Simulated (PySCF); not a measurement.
# The cost of calculations on Si5H11Cl

Si5H11Cl (SMILES [SiH3][Si]([SiH3])([SiH3])[SiH2]Cl) has 17 atoms, and is taken here as neutral and with spin multiplicity 1. A TDDFT calculation at the HSE06/def2-SVPD level (235 basis functions) finished in 63 s in PySCF, on 1 thread of an Arm Neoverse V2. Every run below took under five minutes.

Neighbour distances: Si–Cl 2.04 Å, Si–Si 2.34 to 2.35 Å, Si–H 1.46 to 1.47 Å. TDDFT calculations with polarisability and fields on a grid, run with PySCF 2.14.0 (with in-house routines). Settings: def2-SVPD (235 functions); density fitting. Each run used 1 thread of an Arm Neoverse V2.
- HSE06 (1 singlet): 63 s; lowest singlet excitation 5.87 eV, HOMO–LUMO gap 6.33 eV
- PBE0 (6 singlets and 2 triplets): 52 s; lowest singlet excitation 5.91 eV, HOMO–LUMO gap 7.08 eV

No cost ratio is given, since the runs differ in settings.

Times are wall-clock times, each measured once on a shared host, where other jobs can slow it. Results belong to these settings; their convergence is not shown here.
